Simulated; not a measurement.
# How long does B97 take for C4H7FSi?

C4H7FSi has 13 atoms, and is taken here with a charge of +1 and with spin multiplicity 2. A run at the B97/6-31G* level (102 basis functions) took 9.5 s, on 4 threads of an Intel Xeon Platinum 8259CL (Cascade Lake).

Neighbour distances include: Si–C 1.87 Å, C–F 1.36 Å, C–C 1.31 to 1.52 Å, Si–H 1.48 to 1.49 Å. Single point with forces, computed with an electronic-structure code. Settings: 6-31G* (102 functions); restricted open-shell. B97 took 9.5 s on 4 threads of an Intel Xeon Platinum 8259CL (Cascade Lake). Result: energy −545.40810 hartree.

Another geometry was used too. Neighbour distances include: Si–C 1.84 Å, C–F 1.26 Å, C–C 1.33 to 1.44 Å, Si–H 1.39 to 1.64 Å. The geometry need not be a minimum. Single point, computed with an electronic-structure code. Settings: def2-SVP (123 functions); unrestricted. B97M-V took 9.0 s on 4 threads of an Intel Xeon Platinum 8259CL (Cascade Lake). Result: energy −545.08827 hartree.

The B97/6-31G* run was launched with `dft run in.yaml --threads 4 --pin off --events-out ev --progress --plain --max-ram 10444MiB`.

Each time is the wall time of a single run on a host shared with other jobs, which makes it rough. The times of the program are those of a development build of December 2026. Unless noted, its times include a search for a lower state from other starts. The results hold for the settings shown, and need not be converged.
